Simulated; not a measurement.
# C3H10GeSSi at 2 levels of theory: results, times and hardware

C3H10GeSSi (SMILES C[S][GeH2][CH]=C[SiH3]) has 16 atoms, and is taken here as neutral and with spin multiplicity 1. A run at the r²SCAN-D4/def2-SVP level (160 basis functions) finished in 2.7 s, on 4 threads of an Arm Neoverse V2. Every run below took under ten seconds.

Neighbour distances include: Ge–S 2.22 Å, Ge–C 1.96 Å, C–S 1.82 Å, Si–C 1.89 Å. Single points, run with an electronic-structure code. Hardware for each run: 4 threads of an Arm Neoverse V2.
- r²SCAN-D4 (def2-SVP, 160 functions; no search from other starts): 2.7 s; energy −2884.30686 hartree
- HF (STO-3G, 61 functions): 0.30 s; energy −2848.58678 hartree

No cost ratio is given, since the runs differ in settings.

The r²SCAN-D4/def2-SVP run was launched with `dft run input.yaml --threads 4 --pin off --max-ram 7830MiB --events-out events.jsonl --progress --plain --runs-dir runs`.

Each time is the wall time of a single run on a host shared with other jobs, which makes it rough. The program was a development build of December 2026, and later builds may differ in speed. Unless noted, its times include a search for a lower state from other starts. The results hold for the settings shown, and need not be converged.
